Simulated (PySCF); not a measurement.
# How long does PBE0 take for C4H4Cl2FNO?

C4H4Cl2FNO (SMILES COC(F)(C#N)C(Cl)Cl) has 13 atoms, and is taken here as neutral and with spin multiplicity 1. An NMR calculation at the PBE0/pcSseg-1 level (187 basis functions) took 51 s in PySCF, on 1 thread of an Intel Xeon Platinum 8259CL (Cascade Lake). Every run below took under a minute.

Neighbour distances include: C–Cl 1.77 Å, C–F 1.39 Å, C–O 1.37 to 1.43 Å, C–N 1.14 Å. NMR calculations, computed with PySCF 2.14.0 (with in-house routines). Settings: density fitting.

| Method | Basis | Mean C shielding (ppm) | Mean H shielding (ppm) | HOMO–LUMO gap (eV) | Wall time | Hardware | Notes |
| --- | --- | --- | --- | --- | --- | --- | --- |
| KT3 | pcSseg-1 (187 functions) | 94.3 | 27.03 | 5.97 | 22 s | 1 thread, Arm Neoverse V1 | continuum solvent, dimethylsulfoxide; also field gradients |
| CAM-B3LYP | 6-31G* (142 functions) | 110.3 | 28.11 | 11.22 | 38 s | 1 thread, Intel Xeon Platinum 8259CL (Cascade Lake) |  |
| PBE0 | pcSseg-1 (187 functions) | 93.8 | 27.27 | 8.55 | 51 s | 1 thread, Intel Xeon Platinum 8259CL (Cascade Lake) | also field gradients and fields on a grid |

No ratio to KT3/pcSseg-1 is drawn for CAM-B3LYP/6-31G* or PBE0/pcSseg-1, since the runs differ in hardware and settings.

Each time is the wall time of a single run on a shared host, where other jobs can slow it. Results belong to these settings; their convergence is not shown here.
